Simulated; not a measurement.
# CH3OSe: results and run times by method

CH3OSe has 6 atoms, and is taken here with a charge of −1 and with spin multiplicity 1. A run at the CCSD(T)/def2-TZVPPD level (185 basis functions) finished in 31 s, on 2 threads of an Intel Xeon 6975P-C (Granite Rapids).

Neighbour distances: C–Se 1.74 Å, Se–H 1.67 Å, O–H 0.96 to 1.01 Å. No bond of normal length joins CHSe and H2O, which come within 1.85 Å. Single points, run with an electronic-structure code. Settings: def2-TZVPPD (185 functions). Each run used 2 threads of an Intel Xeon 6975P-C (Granite Rapids).
- PBE-D4: 1.1 s; energy −2516.15147 hartree
- r²SCAN-D4: 2.0 s; energy −2516.55892 hartree
- B3LYP-D4: 2.2 s; energy −2516.68124 hartree
- PBE0-D4: 1.8 s; energy −2516.21611 hartree, HOMO–LUMO gap 3.18 eV
- ωB97M-V: 5.5 s; energy −2516.44616 hartree
- CCSD(T) (11 frozen orbitals): 31 s; energy −2514.98860 hartree, correlation energy −0.76562 hartree

On like hardware and at like settings, r²SCAN-D4 took about 1.7 times as long as PBE-D4, ωB97M-V about 4.8 times and CCSD(T) about 27 times. The highest filled level lies above zero in at least one run, where the extra charge is then held only by the finite basis.

The CCSD(T) run was launched with `dft run in.yaml --threads 2 --pin off --events-out ev --progress --plain --max-ram 4352MiB`.

Each time is the wall time of a single run on a host shared with other jobs, which makes it rough. The program was a development build of December 2026, and later builds may differ in speed. Unless noted, its times include a search for a lower state from other starts. Results belong to these settings; their convergence is not shown here.
